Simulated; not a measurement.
How long does MP2 take for C4H11Cl3InN?

C4H11Cl3InN has 20 atoms, and is taken here as neutral and with spin multiplicity 1. A run at the MP2/def2-SVP level (205 basis functions) needed 4.2 s, on 4 threads of an Intel Xeon Platinum 8488C (Sapphire Rapids), building on an earlier run. Every run below took under a minute.

Neighbour distances include: In–Cl 2.38 Å, In–N 2.33 Å, C–N 1.48 to 1.50 Å, C–C 1.52 Å. Single points, run with an electronic-structure code. Settings: no search from other starts. Each run used 4 threads of an Intel Xeon Platinum 8488C (Sapphire Rapids).

Method     Basis                      Energy (hartree)  Correlation energy (hartree)  HOMO–LUMO gap (eV)  Dipole (D)  Wall time  Notes
PBE-D4     def2-TZVP (382 functions)  −1784.00174       –                             4.37                6.36        7.5 s      core potential; started from an earlier run; also forces
r²SCAN-D4  def2-TZVP (382 functions)  −1784.69987       –                             4.92                –           9.5 s      core potential; started from an earlier run
HF         STO-3G (90 functions)      −7256.72885       –                             15.65               –           0.90 s
HSE06-D4   def2-TZVP (382 functions)  −1784.10658       –                             5.89                –           13 s       core potential; started from an earlier run
PBE0-D4    def2-TZVP (382 functions)  −1784.14519       –                             6.66                –           14 s       core potential; started from an earlier run
ωB97X-V    def2-TZVP (382 functions)  −1784.56413       –                             11.16               –           22 s       core potential; started from an earlier run
MP2        def2-SVP (205 functions)   −1780.88253       −1.24293                      –                   –           4.2 s      24 frozen orbitals; core potential; started from an earlier run

No ratio to PBE-D4/def2-TZVP is drawn for the higher levels, since the runs differ in settings.

The MP2/def2-SVP run was launched with:
    dft run in.yaml --threads 4 --pin off --events-out ev --progress --plain --max-ram 6963MiB

Times are wall-clock times, each measured once on a host shared with other jobs, which makes it rough. The program was a development build of December 2026, and later builds may differ in speed. Results belong to these settings; their convergence is not shown here.
